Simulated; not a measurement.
# Timings for PbI2: PBE, PBE0 and more

PbI2 has 3 atoms, and is taken here with a charge of +1 and with spin multiplicity 2. A run at the PBE0-D4/def2-SVP level (78 basis functions) needed 2.7 s, on 4 threads of an Arm Neoverse V1. Every run below took under a minute.

Neighbour distances: Pb–I 2.76 Å. Single points, computed with an electronic-structure code. Settings: unrestricted; core potential. Hardware for each run: 4 threads of an Arm Neoverse V1.

| Method | Basis | Energy (hartree) | Wall time | Notes |
| --- | --- | --- | --- | --- |
| LDA | def2-TZVPP | −787.00370 | 8.7 s |  |
| PBE-D4 | def2-TZVPP | −788.11142 | 17 s |  |
| r²SCAN-D4 | def2-TZVPP | −788.41590 | 38 s |  |
| B3LYP-D4 | def2-TZVPP | −788.35645 | 23 s |  |
| PBE0-D4 | def2-SVP (78 functions) | −788.09157 | 2.7 s |  |
| ωB97M-V | def2-TZVPP | −787.97109 | 39 s |  |
| B2PLYP | def2-TZVPP | −787.52846 | 12 s | 12 frozen orbitals |

No ratio to PBE-D4/def2-TZVPP is drawn for the higher levels, because of different settings or searches for a lower state.

The PBE0-D4/def2-SVP run was launched with `dft run input.yaml --threads 4 --pin off --max-ram 10240MiB --backend cpu --events-out ev --progress --plain --runs-dir out`.

Each time is the wall time of a single run on a host shared with other jobs, which makes it rough. The program was a development build of December 2026, and later builds may differ in speed. Unless noted, its times include a search for a lower state from other starts. The results hold for the settings shown, and need not be converged.
